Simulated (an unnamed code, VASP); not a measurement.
# How long does r²SCAN take for Si8AsO16?

The system is a supercell of composition Si8AsO16. A relaxation of the atoms at the r²SCAN level (25 atoms, 2×2×2 k mesh) finished in 9.9 min in the unnamed code, on 4 threads of an Arm Neoverse V2.

Starting cell: 25 atoms, edges of 6.712, 6.712 and 6.445 Å, angles of 90°, 11.61 Å³ per atom. Relaxation of the atoms, computed with the unnamed code. Settings: plane waves to 500 eV with PAW (an earlier set); a 2×2×2 k mesh; spin-polarised. r²SCAN took 9.9 min on 4 threads of an Arm Neoverse V2. Result: gap 1.53 eV, net moment 1.00 μB.

Another structure of this composition, at the start: 25 atoms, edges of 5.886, 5.886 and 5.327 Å, angles of 90°, 7.38 Å³ per atom. Relaxation of the atoms, computed with VASP 6.6.1. Further output: populations. Settings: plane waves to 520 eV with PAW (As, O, Si); a 2×2×3 k mesh; spin-polarised; PBEsol. Result: no gap.

The r²SCAN run was launched with `dft run input.yaml --threads 4 --pin off --max-ram 10240MiB --backend cpu --events-out ev --progress --plain --runs-dir out`.

Times are wall-clock times, each measured once on a host shared with other jobs, which makes it rough. The times of the unnamed code are those of a development build of December 2026. Gaps lie between the cell's highest filled and lowest empty level on the k mesh. The 2×2×3 mesh is coarse, and a denser one would cost more. Results belong to these settings; their convergence is not shown here.
